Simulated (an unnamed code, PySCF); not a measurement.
C4HFN2O at 4 levels of theory: results, times and hardware

C4HFN2O (SMILES N#Cc1cnc(F)o1) has 9 atoms, and is taken here as neutral and with spin multiplicity 1. A run at the CCSD(T)/def2-SVP level (117 basis functions) needed 39 s in the unnamed code, on 2 threads of an AMD EPYC 7R13 (Zen 3).

Neighbour distances include: C–F 1.29 Å, C–O 1.33 to 1.39 Å, C–N 1.17 to 1.38 Å, C–C 1.37 to 1.41 Å. Single points, run with the unnamed code. Hardware for each run: 2 threads of an AMD EPYC 7R13 (Zen 3).

Method   Basis                       Energy (hartree)  Correlation energy (hartree)  Wall time  Notes
MP2      def2-TZVPP (262 functions)  −436.83712        −1.45867                      15 s       8 frozen orbitals
CCSD(T)  def2-SVP (117 functions)    −436.09950        −1.23761                      39 s       8 frozen orbitals

No ratio is drawn from the two times, since the runs differ in settings.

Another geometry was used too. Neighbour distances include: C–F 1.30 Å, C–O 1.33 to 1.37 Å, C–N 1.15 to 1.36 Å, C–C 1.37 to 1.40 Å. NMR calculation with field gradients, computed with PySCF 2.14.0 (with in-house routines). Settings: pcSseg-1 (141 functions); density fitting; PBE0. Result: mean C shielding 47.9 ppm, mean H shielding 23.89 ppm, HOMO–LUMO gap 6.18 eV.

Neighbour distances include: C–F 1.30 Å, C–O 1.33 to 1.37 Å, C–N 1.15 to 1.36 Å, C–C 1.37 to 1.40 Å. Single point, run with the unnamed code. Settings: def2-SVP (117 functions); no search from other starts. r²SCAN-D4 took 1.8 s on 2 threads of an AMD EPYC 7R13 (Zen 3). Result: energy −436.99451 hartree.

The CCSD(T)/def2-SVP run was launched with:
    dft run input.yaml --threads 2 --pin off --max-ram 4350MiB --events-out events.jsonl --progress --plain --runs-dir runs

Each time is the wall time of a single run on a shared host, where other jobs can slow it. The times of the unnamed code are those of a development build of December 2026. Unless noted, its times include a search for a lower state from other starts. The results hold for the settings shown, and need not be converged.
